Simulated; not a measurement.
What r²SCAN and CCSD(T) cost for C3H5BO

C3H5BO (SMILES BC(=C)C=O) has 10 atoms, and is taken here as neutral and with spin multiplicity 1. A run at the CCSD(T)/def2-SVP level (95 basis functions) took 8.4 s, on 2 threads of an AMD EPYC 7R43 (Zen 3).

Neighbour distances include: C–O 1.21 Å, C–C 1.35 to 1.49 Å, B–C 1.55 Å, C–H 1.09 to 1.12 Å. Single points, run with an electronic-structure code. Each run used 2 threads of an AMD EPYC 7R43 (Zen 3).

Method   Basis                       Energy (hartree)  Correlation energy (hartree)  Wall time  Notes
MP2      def2-TZVPP (225 functions)  −216.89772        −0.79753                      8.1 s      5 frozen orbitals
CCSD(T)  def2-SVP (95 functions)     −216.57030        −0.71771                      8.4 s      5 frozen orbitals

No cost ratio is given, since the runs differ in settings.

Another geometry was used too. Neighbour distances include: C–O 1.20 Å, C–C 1.34 to 1.48 Å, B–C 1.56 Å, C–H 1.08 to 1.11 Å. Single point, run with an electronic-structure code. Settings: def2-SVP (95 functions); no search from other starts. r²SCAN-D4 took 2.8 s on 2 threads of an AMD EPYC 7R43 (Zen 3). Result: energy −217.04597 hartree, HOMO–LUMO gap 2.75 eV.

The CCSD(T)/def2-SVP run was launched with:
    dft run input.yaml --threads 2 --pin off --max-ram 5220MiB --events-out events.jsonl --progress --plain --runs-dir runs

Times are wall-clock times, each measured once on a shared host, where other jobs can slow it. The times of the program are those of a development build of December 2026. Unless noted, its times include a search for a lower state from other starts. Results belong to these settings; their convergence is not shown here.
